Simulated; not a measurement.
# Timings for Al3S3: PBE, CCSD(T) and more

Al3S3 has 6 atoms, and is taken here with a charge of +1 and with spin multiplicity 1. A run at the CCSD(T)/def2-TZVPP level (252 basis functions) needed 88 s, on 4 threads of an Arm Neoverse V1, building on an earlier run.

Neighbour distances: Al–S 2.22 Å, Al–Al 2.45 to 2.46 Å. Single points, computed with an electronic-structure code. Settings: no search from other starts; started from an earlier run. Hardware for each run: 4 threads of an Arm Neoverse V1.

| Method | Basis | Energy (hartree) | Correlation energy (hartree) | HOMO–LUMO gap (eV) | Wall time | Notes |
| --- | --- | --- | --- | --- | --- | --- |
| PBE-D4 | def2-TZVP (222 functions) | −1920.96212 | – | 1.25 | 3.1 s | also forces |
| r²SCAN-D4 | def2-TZVP (222 functions) | −1921.70601 | – | 1.59 | 7.0 s |  |
| PBE0-D4 | def2-TZVP (222 functions) | −1921.11421 | – | 2.90 | 6.0 s |  |
| ωB97M-V | def2-TZVP (222 functions) | −1921.75456 | – | 6.42 | 14 s |  |
| PBE-QIDH | def2-TZVP (222 functions) | −1920.57086 | – | – | 8.0 s | 30 frozen orbitals |
| CCSD(T) | def2-TZVPP (252 functions) | −1919.12178 | −0.78353 | – | 88 s | 30 frozen orbitals |

No ratio to PBE-D4/def2-TZVP is drawn for the higher levels, since the runs differ in settings.

The CCSD(T)/def2-TZVPP run was launched with `dft run in.yaml --threads 4 --pin off --events-out ev --progress --plain --max-ram 8704MiB`.

Times are wall-clock times, each measured once on a host shared with other jobs, which makes it rough. The times of the program are those of a development build of December 2026. The results hold for the settings shown, and need not be converged.
